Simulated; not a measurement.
# The cost of calculations on AlN2H4

AlN2H4 (SMILES [NH-][AlH][NH2]) has 7 atoms, and is taken here with a charge of −1 and with spin multiplicity 1. A run at the CCSD(T)/def2-SVPD level (96 basis functions) finished in 6.9 s, on 1 thread of an Intel Xeon Platinum 8259CL (Cascade Lake). Every run below took under ten seconds.

Neighbour distances: Al–N 1.75 to 1.85 Å, Al–H 1.65 Å, N–H 1.02 to 1.03 Å. Single points, computed with an electronic-structure code. Hardware for each run: 1 thread of an Intel Xeon Platinum 8259CL (Cascade Lake).

| Method | Basis | Energy (hartree) | Correlation energy (hartree) | HOMO–LUMO gap (eV) | Wall time | Notes |
| --- | --- | --- | --- | --- | --- | --- |
| PBE0 | def2-TZVPD (153 functions) | −354.19507 | – | 3.81 | 5.1 s | also forces |
| MP2 | def2-TZVPPD (190 functions) | −353.76292 | −0.54670 | – | 6.0 s | 7 frozen orbitals |
| CCSD(T) | def2-SVPD (96 functions) | −353.51106 | −0.50550 | – | 6.9 s | 7 frozen orbitals |

No ratio to PBE0/def2-TZVPD is drawn for MP2/def2-TZVPPD or CCSD(T)/def2-SVPD, since the runs differ in settings.

Another geometry was used too. Neighbour distances: Al–N 1.72 to 1.84 Å, Al–H 1.64 Å, N–H 1.01 to 1.02 Å. Single point, computed with an electronic-structure code. Settings: def2-SVPD (96 functions); no search from other starts. r²SCAN-D4 took 2.0 s on 1 thread of an Intel Xeon Platinum 8259CL (Cascade Lake). Result: energy −354.14538 hartree.

The CCSD(T)/def2-SVPD run was launched with `dft run input.yaml --threads 1 --pin off --max-ram 2610MiB --events-out events.jsonl --progress --plain --runs-dir runs`.

Each time is the wall time of a single run on a shared host, where other jobs can slow it. The program was a development build of December 2026, and later builds may differ in speed. Unless noted, its times include a search for a lower state from other starts. The results hold for the settings shown, and need not be converged.
